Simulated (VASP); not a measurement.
The cost of calculations on UCo

The system is a crystal of composition UCo. A run at the r²SCAN level (8 atoms, 5×5×5 k mesh) took 21 min in VASP, with 1 MPI rank on an Intel Xeon Platinum 8375C (Ice Lake).

Starting cell: 8 atoms, space group I2_13, edges of 5.504 Å, angles of 109.5°, 16.05 Å³ per atom. Relaxation of the atoms, computed with VASP 6.6.1. Further output: populations. Settings: plane waves to 450 eV with PAW (Co, U); a 6×6×6 k mesh; spin-polarised. PBE+U (U = 4 eV on U) took 25 min with 4 MPI ranks on an Intel Xeon Platinum 8375C (Ice Lake).

Another cell: 8 atoms, space group I2_13, edges of 5.524 Å, angles of 109.5°, 16.22 Å³ per atom. Single point with forces and stress, computed with VASP 6.6.1. Settings: plane waves to 800 eV with PAW (Co, U); a 5×5×5 k mesh; no spin polarisation. r²SCAN took 21 min with 1 MPI rank on an Intel Xeon Platinum 8375C (Ice Lake). Result: pressure −10.8 GPa, largest force 0.216 eV/Å.

The time of r²SCAN includes a first step with PBE, which took 7.9 min.

Each step of the r²SCAN run was launched with:
    mpirun -np 1 vasp_std > vasp.out

Times are wall-clock times, each measured once on a host shared with other jobs, which makes it rough. Some runs may not have reached the lowest state. Results belong to these settings; their convergence is not shown here.
